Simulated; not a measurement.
In7Ga9P16: results and run times by method

The system is a periodic cell of composition In7Ga9P16. A run at the HSE06+SOC level (128 atoms, 1×1×1 k mesh) needed 31 min, on one NVIDIA GB300 GPU and 8 threads of an Arm Neoverse V2.

Cell: 128 atoms, space group P1, edges of 15.924 Å, angles of 60°, 22.31 Å³ per atom. Single point with forces, populations and analysis of states, run with an electronic-structure code. Settings: plane waves to 420 eV with PAW; a 1×1×1 k mesh; noncollinear spin. HSE06+SOC took 31 min on one NVIDIA GB300 GPU and 8 threads of an Arm Neoverse V2. Result: gap 1.96 eV, largest force 0.122 eV/Å.

Starting cell: 128 atoms, space group P1, edges of 15.929 Å, angles of 60°, 22.33 Å³ per atom. Relaxation of the atoms and part of the cell, computed with an electronic-structure code. Further output: populations. Settings: plane waves to 420 eV with PAW; a 1×1×1 shifted k mesh; no spin polarisation. PBEsol took 16 s on one NVIDIA GB300 GPU and 8 threads of an Arm Neoverse V2. Result: relaxed volume 22.31 Å³/atom, gap 1.58 eV.

The HSE06+SOC run was launched with:
    dft run in.yaml --threads 8 --pin off --max-ram 118750MiB --runs-dir r --events-out ev --progress --plain --backend cuda --devices 0,

Times are wall-clock times, each measured once on a shared host, where other jobs can slow it. Other jobs may have used the GPU too. The program was a development build of December 2026, and later builds may differ in speed. With spin, its times can include a search for a lower state. Gaps are read on the k mesh, which can miss the band edges. Results belong to these settings; their convergence is not shown here.
